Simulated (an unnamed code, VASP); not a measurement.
# How long does HSE06 take for ThTeO?

The system is a crystal of composition ThTeO. A run at the HSE06 level (6 atoms, 4×4×2 k mesh) took 34 s in the unnamed code, on 4 threads of an Arm Neoverse V2.

Cell: 6 atoms, space group P4/nmm, edges of 4.037, 4.037 and 9.126 Å, angles of 90°, 24.78 Å³ per atom. Single points with forces, stress, populations and fields on a grid, computed with the unnamed code. Settings: no spin polarisation. Each one ran with 4 threads of an Arm Neoverse V2.
- PBE (plane waves to 420 eV with PAW; 8×8×4 mesh; also bands on a path, DOS and Bader charges): 28 s; gap 0.74 eV, pressure 0.0 GPa, largest force 0.007 eV/Å
- r²SCAN (plane waves to 500 eV with PAW; 8×8×4 mesh): 12 s; gap 1.11 eV, pressure −0.4 GPa, largest force 0.080 eV/Å
- HSE06 (plane waves to 420 eV with PAW; 4×4×2 mesh): 34 s; gap 1.46 eV, pressure −1.7 GPa, largest force 0.182 eV/Å

No ratio to PBE is drawn for r²SCAN or HSE06, since the runs differ in settings.

Starting cell: 6 atoms, space group P4/nmm, edges of 4.041, 4.041 and 8.969 Å, angles of 90°, 24.40 Å³ per atom. Relaxation of cell and atoms, run with VASP 6.6.1. Settings: plane waves to 800 eV with PAW (O, Te, Th); an 8×8×4 k mesh; no spin polarisation; r²SCAN. Result: relaxed volume 24.36 Å³/atom, gap 1.09 eV.

r²SCAN includes a first relaxation with PBE.

The HSE06 run was launched with `dft run input.yaml --threads 4 --pin off --max-ram 8192MiB --backend cpu --events-out ev --progress --plain --runs-dir out`.

Each time is the wall time of a single run on a host shared with other jobs, which makes it rough. The times of the unnamed code are those of a development build of December 2026. Gaps are read on the k mesh, which can miss the band edges. The results hold for the settings shown, and need not be converged.
